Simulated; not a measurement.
# How long does CCSDT(Q) take for AlPNH?

AlPNH has 4 atoms, and is taken here as neutral and with spin multiplicity 3, which need not be its ground state. A run at the CCSDT(Q)/cc-pVDZ level (55 basis functions) finished in 4.5 min, on 1 thread of an Intel Xeon at 2.5 GHz. Every run below took under five minutes.

Neighbour distances: P–N 1.53 Å, Al–N 1.77 Å, Al–H 1.59 Å. Single points, computed with an electronic-structure code. Hardware for each run: 1 thread of an Intel Xeon at 2.5 GHz.

| Method | Basis | Energy (hartree) | Correlation energy (hartree) | Wall time | Notes |
| --- | --- | --- | --- | --- | --- |
| PBE | cc-pVDZ (55 functions) | −638.72071 | – | 13 s | unrestricted |
| revPBE | cc-pVDZ (55 functions) | −638.94814 | – | 15 s | unrestricted |
| r²SCAN | cc-pVDZ (55 functions) | −638.99544 | – | 28 s | unrestricted |
| HF | cc-pVDZ (55 functions) | −637.65184 | – | 15 s | unrestricted |
| B3LYP | cc-pVDZ (55 functions) | −639.11299 | – | 8.1 s | unrestricted |
| PBE0 | cc-pVDZ (55 functions) | −638.76525 | – | 9.1 s | unrestricted |
| ωB97M-V | cc-pVDZ (55 functions) | −639.01812 | – | 31 s | unrestricted |
| B2PLYP | cc-pVDZ (55 functions) | −638.77368 | – | 16 s | 11 frozen orbitals; unrestricted |
| RPA@PBE | cc-pVDZ (55 functions) | −638.13854 | −0.53280 | 23 s | 11 frozen orbitals; unrestricted |
| CCSD(T) | cc-pVDZ (55 functions) | −637.99295 | −0.34110 | 68 s | 11 frozen orbitals; unrestricted |
| CCSDT | 6-31G (37 functions) | −637.75062 | −0.21944 | 41 s | 11 frozen orbitals; restricted open-shell; density fitting |
| CCSDT(Q) | cc-pVDZ (55 functions) | −637.99656 | −0.34471 | 4.5 min | 11 frozen orbitals; unrestricted |

No ratio to PBE/cc-pVDZ is drawn for the higher levels, because of different settings or searches for a lower state. ⟨S²⟩ of the unrestricted determinant reaches 2.25, against 2.00 for a pure spin state. CCSDT(Q)/cc-pVDZ lies 3.61 millihartree below CCSD(T)/cc-pVDZ. The T1 diagnostic reaches 0.059, so coupled cluster is less dependable here than usual. A busy host probably lengthened several of these runs.

Another geometry was used too. Neighbour distances: P–N 1.54 Å, Al–N 1.77 Å, Al–H 1.54 Å. The geometry need not be a minimum. Single points, run with an electronic-structure code. Settings: cc-pVDZ (55 functions); unrestricted. Each run used 1 thread of an Intel Xeon at 2.5 GHz.

| Method | Energy (hartree) | Correlation energy (hartree) | Wall time | Notes |
| --- | --- | --- | --- | --- |
| PBE | −638.71999 | – | 8.6 s |  |
| MP2 | −637.93808 | −0.28664 | 13 s | 11 frozen orbitals |

No cost ratio is given, because of searches for a lower state. ⟨S²⟩ of the unrestricted determinant reaches 2.29, against 2.00 for a pure spin state. A busy host probably lengthened the runs of PBE and MP2.

The CCSDT(Q)/cc-pVDZ run was launched with `dft run in.yaml --threads 1 --pin off --events-out ev --progress --plain --max-ram 2393MiB`.

Times are wall-clock times, each measured once on a shared host, where other jobs can slow it. The program was a development build of December 2026, and later builds may differ in speed. Unless noted, its times include a search for a lower state from other starts. The results hold for the settings shown, and need not be converged.
